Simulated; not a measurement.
# The cost of calculations on GaN2H

GaN2H has 4 atoms, and is taken here with a charge of +1 and with spin multiplicity 2. A run at the CCSDT(Q)/cc-pVTZ level (117 basis functions) took 85 s, on one NVIDIA H100 GPU and 2 threads of an AMD EPYC 7R13 (Zen 3).

Neighbour distances: Ga–N 1.97 Å, N–N 1.12 Å, Ga–H 1.58 Å. Single points, run with an electronic-structure code. Settings: unrestricted.

| Method | Basis | Energy (hartree) | Correlation energy (hartree) | Wall time | Hardware | Notes |
| --- | --- | --- | --- | --- | --- | --- |
| PBE | cc-pVTZ (117 functions) | −2034.29839 | – | 7.5 s | 1 × NVIDIA H100 + 2 threads, AMD EPYC 7R13 (Zen 3) |  |
| B97M-V | cc-pVTZ (117 functions) | −2034.32102 | – | 2.7 s | 1 × NVIDIA H100 + 2 threads, AMD EPYC 7R13 (Zen 3) |  |
| r²SCAN | cc-pVTZ (117 functions) | −2034.64008 | – | 4.3 s | 1 × NVIDIA H100 + 2 threads, AMD EPYC 7R13 (Zen 3) |  |
| HF | cc-pVTZ (117 functions) | −2032.53580 | – | 7.5 s | 1 thread, AMD EPYC 7R13 (Zen 3) |  |
| B3LYP | cc-pVTZ (117 functions) | −2034.76125 | – | 4.2 s | 1 × NVIDIA H100 + 2 threads, AMD EPYC 7R13 (Zen 3) |  |
| PBE0 | cc-pVTZ (117 functions) | −2034.33041 | – | 4.9 s | 1 × NVIDIA H100 + 2 threads, AMD EPYC 7R13 (Zen 3) |  |
| ωB97M-V | cc-pVTZ (117 functions) | −2034.58126 | – | 6.0 s | 1 × NVIDIA H100 + 2 threads, AMD EPYC 7R13 (Zen 3) |  |
| B2PLYP | cc-pVTZ (117 functions) | −2034.22880 | – | 2.6 s | 1 × NVIDIA H100 + 2 threads, AMD EPYC 7R13 (Zen 3) | 16 frozen orbitals |
| MP2 | STO-3G (29 functions) | −2008.98200 | −0.17060 | 3.1 s | 1 thread, Arm Neoverse V2 | 16 frozen orbitals |
| RPA@PBE | cc-pVTZ (117 functions) | −2033.16465 | −0.67773 | 4.1 s | 1 × NVIDIA H100 + 2 threads, AMD EPYC 7R13 (Zen 3) | 16 frozen orbitals |
| CCSD(T) | cc-pVTZ (117 functions) | −2032.98402 | −0.44820 | 16 s | 1 × NVIDIA H100 + 2 threads, AMD EPYC 7R13 (Zen 3) | 16 frozen orbitals |
| CCSDT(Q) | cc-pVTZ (117 functions) | −2032.98621 | −0.45038 | 85 s | 1 × NVIDIA H100 + 2 threads, AMD EPYC 7R13 (Zen 3) | 16 frozen orbitals |

No ratio to PBE/cc-pVTZ is drawn for the higher levels, because of different hardware or settings or searches for a lower state. ⟨S²⟩ of the unrestricted determinant reaches 1.26, against 0.75 for a pure spin state. CCSDT(Q)/cc-pVTZ lies 2.19 millihartree below CCSD(T)/cc-pVTZ.

The CCSDT(Q)/cc-pVTZ run was launched with `dft run in.yaml --threads 2 --pin off --events-out ev --progress --plain --max-ram 24576MiB --backend cuda --devices 0, --max-vram 18GiB`.

Each time is the wall time of a single run on a shared host, where other jobs can slow it. Other jobs may have used the GPU too. The times of the program are those of a development build of December 2026. Unless noted, its times include a search for a lower state from other starts. The results hold for the settings shown, and need not be converged.
